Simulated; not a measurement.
# What PBE and CCSD(T) cost for CH3B2Cl

CH3B2Cl has 7 atoms, and is taken here as neutral and with spin multiplicity 1. A run at the CCSD(T)/def2-TZVPP level (177 basis functions) finished in 25 s, on 2 threads of an Intel Xeon Platinum 8488C (Sapphire Rapids).

Neighbour distances: B–C 1.39 to 1.51 Å, Cl–H 1.28 Å, C–H 1.09 Å, B–H 1.18 Å. No bond of normal length joins CH2B2 and HCl, which come within 2.45 Å. Single points, computed with an electronic-structure code. Settings: def2-TZVPP (177 functions). Each one ran with 2 threads of an Intel Xeon Platinum 8488C (Sapphire Rapids).
- PBE-D4: 1.3 s; energy −549.35637 hartree
- r²SCAN-D4: 2.2 s; energy −549.58754 hartree
- B3LYP-D4: 1.9 s; energy −549.71923 hartree
- PBE0-D4: 1.6 s; energy −549.40618 hartree, HOMO–LUMO gap 3.71 eV
- ωB97M-V: 4.4 s; energy −549.61705 hartree
- CCSD(T) (8 frozen orbitals): 25 s; energy −548.96911 hartree, correlation energy −0.60517 hartree

On like hardware and at like settings, r²SCAN-D4 took about 1.7 times as long as PBE-D4, ωB97M-V about 3.4 times and CCSD(T) about 19 times.

The CCSD(T) run was launched with `dft run in.yaml --threads 2 --pin off --events-out ev --progress --plain --max-ram 4352MiB`.

Times are wall-clock times, each measured once on a shared host, where other jobs can slow it. The program was a development build of December 2026, and later builds may differ in speed. Unless noted, its times include a search for a lower state from other starts. The results hold for the settings shown, and need not be converged.
